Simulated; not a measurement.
# C6H3ClN2 at 3 levels of theory: results, times and hardware

C6H3ClN2 (SMILES C#Cc1cncc(Cl)n1) has 12 atoms, and is taken here as neutral and with spin multiplicity 1. A run at the CCSD(T)/def2-SVP level (145 basis functions) took 2.8 min, on 2 threads of an AMD EPYC (Zen 3).

Neighbour distances: C–Cl 1.74 Å, C–N 1.31 to 1.35 Å, C–C 1.21 to 1.43 Å, C–H 1.07 to 1.09 Å. Single points, run with an electronic-structure code. Each run used 2 threads of an AMD EPYC (Zen 3).

| Method | Basis | Energy (hartree) | Correlation energy (hartree) | Wall time | Notes |
| --- | --- | --- | --- | --- | --- |
| MP2 | def2-TZVPP (332 functions) | −798.89288 | −1.49306 | 65 s | 13 frozen orbitals |
| CCSD(T) | def2-SVP (145 functions) | −798.16064 | −1.29975 | 2.8 min | 13 frozen orbitals |

No ratio is drawn from the two times, since the runs differ in settings.

Another geometry was used too. Neighbour distances: C–Cl 1.72 Å, C–N 1.31 to 1.33 Å, C–C 1.20 to 1.41 Å, C–H 1.05 to 1.08 Å. Single point, run with an electronic-structure code. Settings: def2-SVP (145 functions); no search from other starts. r²SCAN-D4 took 8.7 s on 2 threads of an AMD EPYC (Zen 3). Result: energy −799.44497 hartree, HOMO–LUMO gap 3.68 eV.

The CCSD(T)/def2-SVP run was launched with `dft run input.yaml --threads 2 --pin off --max-ram 5220MiB --events-out events.jsonl --progress --plain --runs-dir runs`.

Times are wall-clock times, each measured once on a shared host, where other jobs can slow it. The times of the program are those of a development build of December 2026. Unless noted, its times include a search for a lower state from other starts. The results hold for the settings shown, and need not be converged.
